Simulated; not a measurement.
What r²SCAN and CCSD(T) cost for C3H9ISi

C3H9ISi (SMILES C[Si](C)(C)I) has 14 atoms, and is taken here as neutral and with spin multiplicity 1. A run at the CCSD(T)/def2-SVP level (131 basis functions) needed 54 s, on 2 threads of an Intel Xeon at 2.5 GHz (Skylake/Cascade Lake). Every run below took under a minute.

Neighbour distances: Si–I 2.48 Å, Si–C 1.87 Å, C–H 1.10 Å. Single points, computed with an electronic-structure code. Settings: core potential. Each one ran with 2 threads of an Intel Xeon at 2.5 GHz (Skylake/Cascade Lake).

Method   Basis                       Energy (hartree)  Correlation energy (hartree)  HOMO–LUMO gap (eV)  Dipole (D)  Wall time  Notes
PBE0     def2-SVPD (191 functions)   −706.58548        –                             7.22                2.63        35 s       also forces
MP2      def2-TZVPP (311 functions)  −705.73879        −1.15923                      –                   –           38 s       12 frozen orbitals
CCSD(T)  def2-SVP (131 functions)    −705.07389        −0.73945                      –                   –           54 s       12 frozen orbitals

No ratio to PBE0/def2-SVPD is drawn for MP2/def2-TZVPP or CCSD(T)/def2-SVP, since the runs differ in settings.

Another geometry was used too. Neighbour distances: Si–I 2.50 Å, Si–C 1.90 Å, C–H 1.09 Å. Single point, computed with an electronic-structure code. Settings: def2-SVP (131 functions); no search from other starts; core potential. r²SCAN-D4 took 5.1 s on 2 threads of an Intel Xeon at 2.5 GHz (Skylake/Cascade Lake). Result: energy −706.84541 hartree.

The CCSD(T)/def2-SVP run was launched with:
    dft run input.yaml --threads 2 --pin off --max-ram 4350MiB --events-out events.jsonl --progress --plain --runs-dir runs

Times are wall-clock times, each measured once on a shared host, where other jobs can slow it. The times of the program are those of a development build of December 2026. Unless noted, its times include a search for a lower state from other starts. Results belong to these settings; their convergence is not shown here.
